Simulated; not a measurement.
NaAl31HO48: results and run times by method

The system is a supercell of composition NaAl31HO48. A run at the r²SCAN level (81 atoms, 1×1×1 k mesh) needed 18 s, on 8 threads of an AMD EPYC 9R14 (Zen 4).

Cell: 81 atoms, edges of 10.361 Å, angles of 55.3°, 8.65 Å³ per atom. Single points with forces, computed with an electronic-structure code. Settings: a 1×1×1 k mesh; spin-polarised; total moment held. Each run used 8 threads of an AMD EPYC 9R14 (Zen 4).

Method  Basis                         Gap (eV)  Largest force (eV/Å)  Net moment (μB)  Wall time  Notes
PBE     PAW (an earlier set), 420 eV  0.07      0.011                 1.00             3.5 s      started from an earlier run
r²SCAN  PAW (an earlier set), 500 eV  0.15      0.440                 1.00             18 s

No cost ratio is given, since the runs differ in settings.

The r²SCAN run was launched with:
    dft run input.yaml --threads 8 --pin off --max-ram 19783MiB --backend cpu --events-out ev --progress --plain --runs-dir out

Each time is the wall time of a single run on a shared host, where other jobs can slow it. The times of the program are those of a development build of December 2026. With spin, its times can include a search for a lower state. Gaps lie between the cell's highest filled and lowest empty level on the k mesh. The 1×1×1 mesh is coarse, and a denser one would cost more. The results hold for the settings shown, and need not be converged.
